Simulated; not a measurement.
# The cost of calculations on Ru2Al6

Ru2Al6 has 8 atoms, and is taken here as neutral and with spin multiplicity 5, which need not be its ground state. A run at the PBE0-D4/def2-TZVP level (302 basis functions) finished in 3.3 min, on 4 threads of an Arm Neoverse V1, building on an earlier run. Every run below took under five minutes.

Neighbour distances: Ru–Al 2.40 to 2.55 Å, Al–Al 2.57 to 2.92 Å. Single points, computed with an electronic-structure code. Settings: def2-TZVP (302 functions); unrestricted; no search from other starts; core potential; started from an earlier run. Each one ran with 4 threads of an Arm Neoverse V1.
- PBE-D4: 28 s; energy −1643.89309 hartree
- r²SCAN-D4: 2.0 min; energy −1644.51471 hartree
- BHLYP-D4: 4.5 min; energy −1644.22922 hartree
- PBE0-D4: 3.3 min; energy −1643.86684 hartree
- r²SCANh-D4: 4.3 min; energy −1644.43942 hartree

No ratio to PBE-D4 is drawn for the higher levels, because of a start from an earlier run. ⟨S²⟩ of the unrestricted determinant reaches 6.51, against 6.00 for a pure spin state.

The PBE0-D4 run was launched with `dft run in.yaml --threads 4 --pin off --events-out ev --progress --plain --max-ram 6963MiB`.

Each time is the wall time of a single run on a shared host, where other jobs can slow it. The times of the program are those of a development build of December 2026. Results belong to these settings; their convergence is not shown here.
